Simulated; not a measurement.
# How long does r²SCAN take for LiCuO2?

The system is a crystal of composition LiCuO2. A relaxation of cell and atoms at the r²SCAN+rVV10 level (8 atoms, 8×8×8 k mesh) finished in 39 s, on 4 threads of an Arm Neoverse V2. Every run below took under five minutes.

Starting cell: 8 atoms, space group I4_1/amd, edges of 5.026 Å, angles of 132.7°, 132.7° and 69.1°, 8.41 Å³ per atom. Relaxation of cell and atoms, run with an electronic-structure code. Settings: plane waves to 500 eV with PAW; an 8×8×8 k mesh; no spin polarisation. r²SCAN+rVV10 took 39 s on 4 threads of an Arm Neoverse V2. Result: relaxed volume 8.30 Å³/atom, no gap.

Starting cell: 8 atoms, space group P1, edges of 5.051, 5.017 and 5.014 Å, angles of 133.4°, 132.2° and 69.3°, 8.37 Å³ per atom. Relaxation of cell and atoms, computed with an electronic-structure code. Settings: plane waves to 420 eV with PAW; a 6×6×6 k mesh; no spin polarisation. PBEsol took 63 s on 4 threads of an Arm Neoverse V2. Result: relaxed volume 8.34 Å³/atom, no gap.

The r²SCAN+rVV10 run was launched with `dft run input.yaml --threads 4 --pin off --max-ram 4608MiB --backend cpu --events-out ev --progress --plain --runs-dir out`.

Each time is the wall time of a single run on a host shared with other jobs, which makes it rough. The program was a development build of December 2026, and later builds may differ in speed. Results belong to these settings; their convergence is not shown here.
